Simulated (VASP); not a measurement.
# Timings for Mg5ZnN4: PBE, r²SCAN and more

The system is a crystal of composition Mg5ZnN4. A run at the r²SCAN level (20 atoms, 4×4×6 k mesh) finished in 33 min in VASP, with 1 MPI rank on an Intel Xeon.

Cell: 20 atoms, space group Pmmn, edges of 6.759, 7.147 and 5.183 Å, angles of 90°, 12.52 Å³ per atom. Single points with forces, stress and field gradients, computed with VASP 6.6.1. Settings: plane waves to 520 eV with PAW (Mg, N, Zn); a 4×4×6 k mesh; no spin polarisation.
- LDA: 8.7 min with 1 MPI rank on an AMD EPYC 9R45 (Zen 5); gap 0.83 eV, pressure −8.1 GPa, largest force 0.217 eV/Å
- PBE: 10 min with 1 MPI rank on an AMD EPYC 9R45 (Zen 5); gap 0.78 eV, pressure −0.4 GPa, largest force 0.014 eV/Å
- r²SCAN: 33 min with 1 MPI rank on an Intel Xeon; gap 1.26 eV, pressure −3.9 GPa, largest force 0.078 eV/Å

No ratio to PBE is drawn for r²SCAN, since the runs differ in hardware. The gap is 0.48 eV wider with r²SCAN than with PBE. The time of r²SCAN includes a first step with PBE, which took 9.3 min.

Each step of the r²SCAN run was launched with `mpirun -np 1 vasp_std > vasp.out`.

Times are wall-clock times, each measured once on a host shared with other jobs, which makes it rough. Gaps are read on the k mesh, which can miss the band edges. The results hold for the settings shown, and need not be converged.
